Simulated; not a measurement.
# CH5BN at 3 levels of theory: results, times and hardware

CH5BN (SMILES CB=[NH2+]) has 8 atoms, and is taken here with a charge of +1 and with spin multiplicity 1. A run at the CCSD(T)/def2-TZVPP level (163 basis functions) needed 17 s, on 2 threads of an Arm Neoverse V1. Every run below took under a minute.

Neighbour distances: B–N 1.33 Å, B–C 1.49 Å, N–H 1.02 Å, C–H 1.10 to 1.11 Å. Single points, run with an electronic-structure code. Each run used 2 threads of an Arm Neoverse V1.

| Method | Basis | Energy (hartree) | Correlation energy (hartree) | HOMO–LUMO gap (eV) | Wall time | Notes |
| --- | --- | --- | --- | --- | --- | --- |
| PBE0 | def2-TZVPD (156 functions) | −120.36256 | – | 8.25 | 2.1 s | also forces |
| CCSD(T) | def2-TZVPP (163 functions) | −120.24730 | −0.50331 | – | 17 s | 3 frozen orbitals |

No ratio is drawn from the two times, since the runs differ in settings.

Another geometry was used too. Neighbour distances: B–N 1.31 Å, B–C 1.48 Å, N–H 1.02 Å, C–H 1.09 to 1.10 Å. Single point, run with an electronic-structure code. Settings: def2-SVP (67 functions); no search from other starts. r²SCAN-D4 took 0.91 s on 2 threads of an Arm Neoverse V1. Result: energy −120.30319 hartree.

The CCSD(T)/def2-TZVPP run was launched with `dft run input.yaml --threads 2 --pin off --max-ram 4350MiB --events-out events.jsonl --progress --plain --runs-dir runs`.

Each time is the wall time of a single run on a host shared with other jobs, which makes it rough. The program was a development build of December 2026, and later builds may differ in speed. Unless noted, its times include a search for a lower state from other starts. The results hold for the settings shown, and need not be converged.
